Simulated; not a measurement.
# C2H3LiMgO: results and run times by method

C2H3LiMgO has 8 atoms, and is taken here as neutral and with spin multiplicity 1. A run at the r²SCAN-D4/def2-SVP level (84 basis functions) took 1.7 s, on 2 threads of an Arm Neoverse V1. Every run below took under ten seconds.

Neighbour distances include: Mg–O 2.01 Å, Mg–C 2.07 to 2.36 Å, Li–Mg 2.83 Å, C–O 1.38 Å. Single points, computed with an electronic-structure code. Hardware for each run: 2 threads of an Arm Neoverse V1.

| Method | Basis | Energy (hartree) | Wall time | Notes |
| --- | --- | --- | --- | --- |
| r²SCAN-D4 | def2-SVP (84 functions) | −360.53809 | 1.7 s | no search from other starts |
| HF | STO-3G (32 functions) | −354.84712 | 0.20 s |  |

No ratio is drawn from the two times, since the runs differ in settings.

The r²SCAN-D4/def2-SVP run was launched with `dft run input.yaml --threads 2 --pin off --max-ram 4350MiB --events-out events.jsonl --progress --plain --runs-dir runs`.

Each time is the wall time of a single run on a shared host, where other jobs can slow it. The program was a development build of December 2026, and later builds may differ in speed. Unless noted, its times include a search for a lower state from other starts. Results belong to these settings; their convergence is not shown here.
